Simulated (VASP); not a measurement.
# What PBE and r²SCAN cost for Cu2Tl2GeTe

The system is a crystal of composition Cu2Tl2GeTe. A run at the r²SCAN level (6 atoms, 8×8×4 k mesh) took 25 min in VASP, with 1 MPI rank on an Intel Xeon (Emerald Rapids).

Cell: 6 atoms, space group Pmm2, edges of 4.128, 4.766 and 7.726 Å, angles of 90°, 25.33 Å³ per atom. Single points with forces and stress, run with VASP 6.6.1. Settings: an 8×8×4 k mesh; no spin polarisation.

| Method | Basis | Gap (eV) | Pressure (GPa) | Largest force (eV/Å) | Wall time | Hardware | Notes |
| --- | --- | --- | --- | --- | --- | --- | --- |
| PBE | PAW (Cu, Ge_d, Te, Tl_d), 600 eV | none | 0.2 | 0.013 | 8.2 min | 1 MPI rank, Intel Xeon |  |
| r²SCAN | PAW (Cu, Ge_d, Te, Tl_d), 660 eV | none | −1.3 | 0.068 | 25 min | 1 MPI rank, Intel Xeon (Emerald Rapids) | also fields on a grid |

No ratio is drawn from the two times, since the runs differ in hardware and settings. The time of r²SCAN includes a first step with PBE, which took 7.3 min.

Each step of the r²SCAN run was launched with `mpirun -np 1 vasp_std > vasp.out`.

Each time is the wall time of a single run on a shared host, where other jobs can slow it. Results belong to these settings; their convergence is not shown here.
